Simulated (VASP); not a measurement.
# TaBr4: results and run times by method

The system is a periodic cell of composition TaBr4. A run at the r²SCAN level (10 atoms, 3×3×3 shifted k mesh) finished in 15 min in VASP, with 1 MPI rank on an Intel Xeon.

Cell: 10 atoms, space group P1, edges of 7.242, 7.387 and 7.610 Å, angles of 107.6°, 62.1° and 122°, 30.42 Å³ per atom. Single points with forces and stress, computed with VASP 6.6.1. Settings: a 3×3×3 shifted k mesh; no spin polarisation. Each one ran with 1 MPI rank on an Intel Xeon.

| Method | Basis | Gap (eV) | Pressure (GPa) | Largest force (eV/Å) | Wall time |
| --- | --- | --- | --- | --- | --- |
| revPBE | PAW (Br, Ta_pv), 500 eV | 0.59 | 4.6 | 7.481 | 3.7 min |
| r²SCAN | PAW (Br, Ta_pv), 550 eV | 0.79 | 2.0 | 7.510 | 15 min |

No ratio is drawn from the two times, since the runs differ in settings. The forces show that the atoms are well away from equilibrium. The time of r²SCAN includes a first step with PBE, which took 3.5 min.

Each step of the r²SCAN run was launched with `mpirun -np 1 vasp_std > vasp.out`.

Each time is the wall time of a single run on a host shared with other jobs, which makes it rough. Gaps are read on the k mesh, which can miss the band edges. The results hold for the settings shown, and need not be converged.
